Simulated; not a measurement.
# NH4SO2: results and run times by method

NH4SO2 (SMILES O=S=O.[NH4+]) has 8 atoms, and is taken here with a charge of +1 and with spin multiplicity 1. A run at the CCSD(T)/def2-TZVPPD level (236 basis functions) needed 86 s, on 4 threads of an Arm Neoverse V2. Every run below took under five minutes.

Neighbour distances: S–O 1.42 to 1.45 Å, N–H 1.02 to 1.05 Å. No bond of normal length joins NH4 and SO2, which come within 1.70 Å. Single points, computed with an electronic-structure code. Each run used 4 threads of an Arm Neoverse V2.

| Method | Basis | Energy (hartree) | Correlation energy (hartree) | HOMO–LUMO gap (eV) | Wall time | Notes |
| --- | --- | --- | --- | --- | --- | --- |
| PBE-D4 | def2-TZVPPD (236 functions) | −605.27970 | – | – | 1.6 s |  |
| revPBE-D4 | def2-TZVPPD (236 functions) | −605.54315 | – | – | 1.5 s |  |
| B97M-V | def2-TZVPPD (236 functions) | −605.49540 | – | – | 6.0 s |  |
| r²SCAN-D4 | def2-TZVPPD (236 functions) | −605.53042 | – | – | 3.1 s |  |
| HF | STO-3G (28 functions) | −596.52141 | – | – | 0.10 s |  |
| B3LYP-D4 | def2-TZVPPD (236 functions) | −605.68074 | – | – | 2.2 s |  |
| PBE0-D4 | def2-TZVPPD (236 functions) | −605.29690 | – | 6.33 | 2.2 s |  |
| ωB97M-V | def2-TZVPPD (236 functions) | −605.56845 | – | – | 6.5 s |  |
| B2PLYP | def2-TZVPPD (236 functions) | −605.39888 | – | – | 4.3 s | 8 frozen orbitals |
| MP2 | def2-QZVPPD (406 functions) | −604.86848 | −0.95534 | – | 13 s | 8 frozen orbitals |
| CCSD(T) | def2-TZVPPD (236 functions) | −604.83179 | −0.94031 | – | 86 s | 8 frozen orbitals |

With matching settings and hardware, ωB97M-V/def2-TZVPPD took about 4.2 times as long as PBE-D4/def2-TZVPPD, B2PLYP/def2-TZVPPD about 2.8 times and CCSD(T)/def2-TZVPPD about 56 times. No ratio to PBE-D4/def2-TZVPPD is drawn for MP2/def2-QZVPPD, since the runs differ in settings.

The CCSD(T)/def2-TZVPPD run was launched with `dft run in.yaml --threads 4 --pin off --events-out ev --progress --plain --max-ram 9574MiB`.

Times are wall-clock times, each measured once on a host shared with other jobs, which makes it rough. The program was a development build of December 2026, and later builds may differ in speed. Unless noted, its times include a search for a lower state from other starts. Results belong to these settings; their convergence is not shown here.
